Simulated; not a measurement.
# What LDA and CCSD(T) cost for C8H16FNOSiTi

C8H16FNOSiTi has 29 atoms, and is taken here as neutral and with spin multiplicity 1. A run at the CCSD(T)/def2-TZVPP level (671 basis functions) finished in 4.4 min, on one NVIDIA H100 GPU and 11 threads of an AMD EPYC 7R13 (Zen 3). Every run below took under five minutes.

Neighbour distances include: Ti–F 1.79 Å, Ti–O 1.82 Å, Ti–N 1.89 Å, Ti–C 2.37 to 2.93 Å. Single points, run with an electronic-structure code. Each run used one NVIDIA H100 GPU and 11 threads of an AMD EPYC 7R13 (Zen 3).

| Method | Basis | Energy (hartree) | Correlation energy (hartree) | HOMO–LUMO gap (eV) | Dipole (D) | Wall time | Notes |
| --- | --- | --- | --- | --- | --- | --- | --- |
| LDA | def2-TZVPP (671 functions) | −1675.93337 | – | 2.51 | – | 2.5 s |  |
| BLYP-D4 | def2-TZVPP (671 functions) | −1683.53832 | – | 2.60 | – | 2.8 s |  |
| B97M-V | def2-TZVPP (671 functions) | −1683.31821 | – | 2.97 | – | 4.5 s |  |
| r²SCAN-D4 | def2-TZVPP (671 functions) | −1683.31841 | – | 2.90 | 2.23 | 3.9 s | also forces |
| HSE06-D4 | def2-TZVPP (671 functions) | −1682.67514 | – | 4.00 | – | 3.0 s |  |
| LC-ωPBE | def2-TZVPP (671 functions) | −1683.01503 | – | 9.54 | – | 3.5 s |  |
| PBE0-D4 | def2-TZVPP (671 functions) | −1682.72085 | – | 4.78 | – | 4.2 s |  |
| B2PLYP | def2-TZVPP (671 functions) | −1682.92936 | – | – | – | 4.6 s | 21 frozen orbitals |
| MP2 | def2-QZVPP (1270 functions) | −1681.55329 | −2.81923 | – | – | 10 s | 21 frozen orbitals |
| RPA@PBE | def2-TZVPP (671 functions) | −1682.67780 | −4.19162 | – | – | 6.5 s | 21 frozen orbitals |
| CCSD(T) | def2-TZVPP (671 functions) | −1681.50652 | −2.81984 | – | – | 4.4 min | 21 frozen orbitals |

No ratio to LDA/def2-TZVPP is drawn for the higher levels, because of different settings or a GPU on a shared host.

The CCSD(T)/def2-TZVPP run was launched with `dft run in.yaml --threads 11 --pin off --events-out ev --progress --plain --max-ram 110592MiB --backend cuda --devices 0, --max-vram 75GiB`.

Times are wall-clock times, each measured once on a host shared with other jobs, which makes it rough. The program was a development build of December 2026, and later builds may differ in speed. Unless noted, its times include a search for a lower state from other starts. The results hold for the settings shown, and need not be converged.
